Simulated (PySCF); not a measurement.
# How long does PBE0 take for C7H14?

C7H14 (SMILES CC=CC(C)CC) has 21 atoms, and is taken here as neutral and with spin multiplicity 1. An NMR calculation at the PBE0/pcSseg-1 level (189 basis functions) took 21 s in PySCF, on 1 thread of an Intel Xeon 6975P-C (Granite Rapids). Every run below took under a minute.

Neighbour distances: C–C 1.32 to 1.53 Å, C–H 1.08 to 1.10 Å. NMR calculations, run with PySCF 2.14.0 (with in-house routines). Settings: pcSseg-1 (189 functions); density fitting. Each run used 1 thread of an Intel Xeon 6975P-C (Granite Rapids).

| Method | Mean C shielding (ppm) | Mean H shielding (ppm) | HOMO–LUMO gap (eV) | Wall time | Notes |
| --- | --- | --- | --- | --- | --- |
| BHandHLYP | 126.5 | 29.96 | 9.88 | 14 s | continuum solvent, acetonitrile |
| PBE0 | 126.6 | 29.81 | 7.73 | 21 s | also field gradients |

No ratio is drawn from the two times, since the runs differ in settings.

Each time is the wall time of a single run on a host shared with other jobs, which makes it rough. Results belong to these settings; their convergence is not shown here.
